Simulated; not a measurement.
# NaCdF3 at 2 levels of theory: results, times and hardware

The system is a crystal of composition NaCdF3. A run at the HSE06 level (5 atoms, 4×4×4 k mesh) took 9.8 min, on 1 thread of an Intel Xeon Platinum 8259CL (Cascade Lake). Every run below took under ten minutes.

Cell: 5 atoms, space group P4mm, edges of 4.427, 4.427 and 4.483 Å, angles of 90°, 17.57 Å³ per atom. Single points with forces and stress, run with an electronic-structure code. Settings: plane waves to 420 eV with PAW; a 4×4×4 k mesh; no spin polarisation. Each one ran with 1 thread of an Intel Xeon Platinum 8259CL (Cascade Lake).
- PBE: 3.7 s; gap 2.91 eV, pressure 0.0 GPa, largest force 0.006 eV/Å
- HSE06 (also bands on a path, DOS and populations): 9.8 min; gap 4.82 eV, pressure −1.8 GPa, largest force 0.070 eV/Å

No ratio is drawn from the two times, since the runs differ in settings. The gap is 1.91 eV wider with HSE06 than with PBE.

The HSE06 run was launched with `dft run input.yaml --threads 1 --pin off --max-ram 3072MiB --backend cpu --events-out ev --progress --plain --runs-dir out`.

Each time is the wall time of a single run on a shared host, where other jobs can slow it. The program was a development build of December 2026, and later builds may differ in speed. Gaps are read on the k mesh, which can miss the band edges. The results hold for the settings shown, and need not be converged.
